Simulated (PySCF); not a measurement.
# How long does PBE0 take for C3H3F5S?

C3H3F5S (SMILES FCSC(F)C(F)(F)F) has 12 atoms, and is taken here as neutral and with spin multiplicity 1. An NMR calculation at the PBE0/pcSseg-1 level (175 basis functions) finished in 21 s in PySCF, on 1 thread of an Arm Neoverse V2. Every run below took under a minute.

Neighbour distances: C–S 1.82 to 1.83 Å, C–F 1.33 to 1.35 Å, C–C 1.54 Å, C–H 1.09 to 1.10 Å. NMR calculations with field gradients, run with PySCF 2.14.0 (with in-house routines). Settings: pcSseg-1 (175 functions); density fitting. Hardware for each run: 1 thread of an Arm Neoverse V2.
- BLYP: 23 s; mean C shielding 65.0 ppm, mean H shielding 25.51 ppm, HOMO–LUMO gap 5.66 eV
- PBE0 (also fields on a grid): 21 s; mean C shielding 80.6 ppm, mean H shielding 25.63 ppm, HOMO–LUMO gap 8.04 eV

No ratio is drawn from the two times, since the runs differ in settings.

Times are wall-clock times, each measured once on a host shared with other jobs, which makes it rough. The results hold for the settings shown, and need not be converged.
